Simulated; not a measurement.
What HF and r²SCAN cost for BSiH4S

BSiH4S (SMILES B[SiH]=[SH+]) has 7 atoms, and is taken here with a charge of +1 and with spin multiplicity 1. A run at the r²SCAN-D4/def2-SVP level (70 basis functions) finished in 4.2 s, on 1 thread of an Intel Xeon at 2.5 GHz (Skylake/Cascade Lake). Every run below took under ten seconds.

Neighbour distances include: Si–S 2.11 Å, B–Si 1.96 Å, S–H 1.34 Å, Si–H 1.46 Å. Single points, run with an electronic-structure code. Each run used 1 thread of an Intel Xeon at 2.5 GHz (Skylake/Cascade Lake).

Method     Basis                    Energy (hartree)  HOMO–LUMO gap (eV)  Wall time  Notes
r²SCAN-D4  def2-SVP (70 functions)  −714.29901        3.05                4.2 s      no search from other starts
HF         STO-3G (27 functions)    −705.26465        –                   0.69 s

No ratio is drawn from the two times, since the runs differ in settings.

The r²SCAN-D4/def2-SVP run was launched with:
    dft run input.yaml --threads 1 --pin off --max-ram 2610MiB --events-out events.jsonl --progress --plain --runs-dir runs

Times are wall-clock times, each measured once on a host shared with other jobs, which makes it rough. The program was a development build of December 2026, and later builds may differ in speed. Unless noted, its times include a search for a lower state from other starts. The results hold for the settings shown, and need not be converged.
